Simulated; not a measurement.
Timings for GaAlH3Cl: HF and r²SCAN

GaAlH3Cl has 6 atoms, and is taken here as neutral and with spin multiplicity 1. A run at the r²SCAN-D4/def2-SVP level (83 basis functions) took 2.5 s, on 1 thread of an Intel Xeon 6975P-C (Granite Rapids). Every run below took under ten seconds.

Neighbour distances: Ga–Cl 2.62 Å, Ga–Al 2.67 Å, Al–Cl 2.17 Å. No bond of normal length joins GaAlCl, H, H and H, which come within 0.83 Å. Single points, computed with an electronic-structure code. Each run used 1 thread of an Intel Xeon 6975P-C (Granite Rapids).

Method     Basis                    Energy (hartree)  HOMO–LUMO gap (eV)  Wall time  Notes
r²SCAN-D4  def2-SVP (83 functions)  −2628.72548       1.75                2.5 s      no search from other starts
HF         STO-3G (39 functions)    −2596.06209       –                   0.97 s

No cost ratio is given, since the runs differ in settings.

The r²SCAN-D4/def2-SVP run was launched with:
    dft run input.yaml --threads 1 --pin off --max-ram 2610MiB --events-out events.jsonl --progress --plain --runs-dir runs

Each time is the wall time of a single run on a shared host, where other jobs can slow it. The program was a development build of December 2026, and later builds may differ in speed. Unless noted, its times include a search for a lower state from other starts. Results belong to these settings; their convergence is not shown here.
